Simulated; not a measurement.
What PBE and CCSD(T) cost for Si2N2H6SF2

Si2N2H6SF2 (SMILES N[SiH2]S[Si](N)(F)F) has 13 atoms, and is taken here as neutral and with spin multiplicity 1. A run at the CCSD(T)/def2-TZVPP level (334 basis functions) needed 7.5 s, on one NVIDIA H100 GPU and 2 threads of an AMD EPYC 7R13 (Zen 3). Every run below took under ten seconds.

Neighbour distances include: Si–S 2.09 to 2.17 Å, Si–F 1.59 Å, Si–N 1.70 Å, Si–H 1.48 Å. Single points, run with an electronic-structure code. Each run used one NVIDIA H100 GPU and 2 threads of an AMD EPYC 7R13 (Zen 3).

Method     Basis                       Energy (hartree)  Correlation energy (hartree)  HOMO–LUMO gap (eV)  Dipole (D)  Wall time  Notes
PBE-D4     def2-TZVPP (334 functions)  −1289.64442       –                             5.62                3.86        2.2 s      also forces
r²SCAN-D4  def2-TZVPP (334 functions)  −1290.21881       –                             6.43                3.92        2.1 s      also forces
B3LYP-D4   def2-TZVPP (334 functions)  −1290.51174       –                             7.23                3.86        2.0 s      also forces
PBE0-D4    def2-TZVPP (334 functions)  −1289.74233       –                             7.78                –           1.6 s
ωB97X-V    def2-TZVPP (334 functions)  −1290.17823       –                             12.05               –           2.3 s
B2PLYP     def2-TZVPP (334 functions)  −1289.87713       –                             –                   –           2.2 s      19 frozen orbitals
MP2        def2-QZVPP (618 functions)  −1288.62828       −1.45278                      –                   –           3.7 s      19 frozen orbitals
CCSD(T)    def2-TZVPP (334 functions)  −1288.56228       −1.43187                      –                   –           7.5 s      19 frozen orbitals

No ratio to PBE-D4/def2-TZVPP is drawn for the higher levels, because of different settings or a GPU on a shared host.

The CCSD(T)/def2-TZVPP run was launched with:
    dft run in.yaml --threads 2 --pin off --events-out ev --progress --plain --max-ram 22528MiB --backend cuda --devices 0, --max-vram 18GiB

Each time is the wall time of a single run on a host shared with other jobs, which makes it rough. Other jobs may have used the GPU too. The times of the program are those of a development build of December 2026. Unless noted, its times include a search for a lower state from other starts. Results belong to these settings; their convergence is not shown here.
